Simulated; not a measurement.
WHO at 12 levels of theory: results, times and hardware

WHO has 3 atoms, and is taken here as neutral and with spin multiplicity 4, which need not be its ground state. A run at the CCSD(T)/def2-QZVPP level (168 basis functions) needed 53 s, on one NVIDIA H100 GPU and 2 threads of an AMD EPYC 7R13 (Zen 3). Every run below took under five minutes.

Neighbour distances: W–O 1.92 Å, O–H 0.96 Å. Single points, run with an electronic-structure code. Settings: unrestricted; core potential.

Method    Basis                       Energy (hartree)  Correlation energy (hartree)  Dipole (D)  Wall time  Hardware                                            Notes
PBE       def2-SVP (51 functions)     −142.69806        –                             –           17 s       1 thread, Arm Neoverse V2
B97M-V    def2-SVP (51 functions)     −142.70407        –                             –           72 s       1 thread, Arm Neoverse V2
r²SCAN    def2-SVP (51 functions)     −142.73594        –                             1.23        46 s       1 thread, Arm Neoverse V2                           also forces
HF        def2-SVP (51 functions)     −141.72007        –                             –           2.5 s      1 thread, Arm Neoverse V2
B3LYP     def2-SVP (51 functions)     −142.76681        –                             –           5.5 s      1 thread, Arm Neoverse V2
PBE0      def2-SVP (51 functions)     −142.64564        –                             1.22        12 s       1 thread, Arm Neoverse V2                           also forces
ωB97M-V   def2-SVP (51 functions)     −142.62574        –                             1.20        26 s       1 thread, Arm Neoverse V2                           also forces
PBE-QIDH  def2-SVP (51 functions)     −142.40909        –                             –           17 s       1 thread, Arm Neoverse V2                           5 frozen orbitals
MP2       def2-SVP (51 functions)     −142.12755        −0.40747                      –           2.6 s      1 thread, Arm Neoverse V2                           no frozen orbitals
RPA@PBE   def2-SVP (51 functions)     −142.16160        −0.48763                      –           21 s       1 thread, Arm Neoverse V2                           5 frozen orbitals
CCSD(T)   def2-SVP (51 functions)     −142.02925        −0.30918                      –           30 s       1 thread, Arm Neoverse V2                           5 frozen orbitals; also forces
CCSD(T)   def2-QZVPP (168 functions)  −142.25787        −0.41976                      –           53 s       1 × NVIDIA H100 + 2 threads, AMD EPYC 7R13 (Zen 3)  5 frozen orbitals
CCSDT(Q)  def2-SVP (51 functions)     −142.03243        −0.31235                      –           1.9 min    1 thread, Arm Neoverse V2                           5 frozen orbitals

No ratio to PBE/def2-SVP is drawn for the higher levels, because of different hardware or settings or searches for a lower state. ⟨S²⟩ of the unrestricted determinant reaches 4.36, against 3.75 for a pure spin state. CCSDT(Q)/def2-SVP lies 3.18 millihartree below CCSD(T)/def2-SVP. The T1 diagnostic reaches 0.070, so coupled cluster is less dependable here than usual.

The CCSD(T)/def2-QZVPP run was launched with:
    dft run in.yaml --threads 2 --pin off --events-out ev --progress --plain --max-ram 16896MiB --backend cuda --devices 0, --max-vram 18GiB

Each time is the wall time of a single run on a shared host, where other jobs can slow it. Other jobs may have used the GPU too. The program was a development build of December 2026, and later builds may differ in speed. Unless noted, its times include a search for a lower state from other starts. Results belong to these settings; their convergence is not shown here.
